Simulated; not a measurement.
What B97M-V and r²SCANh cost for CH3BClNOS

CH3BClNOS (SMILES NB(Cl)OC=S) has 9 atoms, and is taken here as neutral and with spin multiplicity 3, which need not be its ground state. A run at the r²SCANh-D3(BJ)/def2-TZVP level (216 basis functions) took 7.0 s, on 4 threads of an Intel Xeon 6975P-C (Granite Rapids). Every run below took under a minute.

Neighbour distances include: B–Cl 1.77 Å, C–S 1.61 Å, C–O 1.33 Å, B–O 1.39 Å. Single points, run with an electronic-structure code. Settings: unrestricted. Each one ran with 4 threads of an Intel Xeon 6975P-C (Granite Rapids).

Method          Basis                        Energy (hartree)  Dipole (D)  Wall time  Notes
B97M-V          aug-cc-pVTZ (353 functions)  −1053.02825       –           19 s
revPBE0         6-31G (68 functions)         −1052.77181       2.12        1.1 s      also forces
r²SCANh-D3(BJ)  def2-TZVP (216 functions)    −1053.09157       1.99        7.0 s      also forces

No ratio to B97M-V/aug-cc-pVTZ is drawn for revPBE0/6-31G or r²SCANh-D3(BJ)/def2-TZVP, since the runs differ in settings.

The r²SCANh-D3(BJ)/def2-TZVP run was launched with:
    dft run in.yaml --threads 4 --pin off --events-out ev --progress --plain --max-ram 10444MiB

Times are wall-clock times, each measured once on a shared host, where other jobs can slow it. The times of the program are those of a development build of December 2026. Unless noted, its times include a search for a lower state from other starts. Results belong to these settings; their convergence is not shown here.
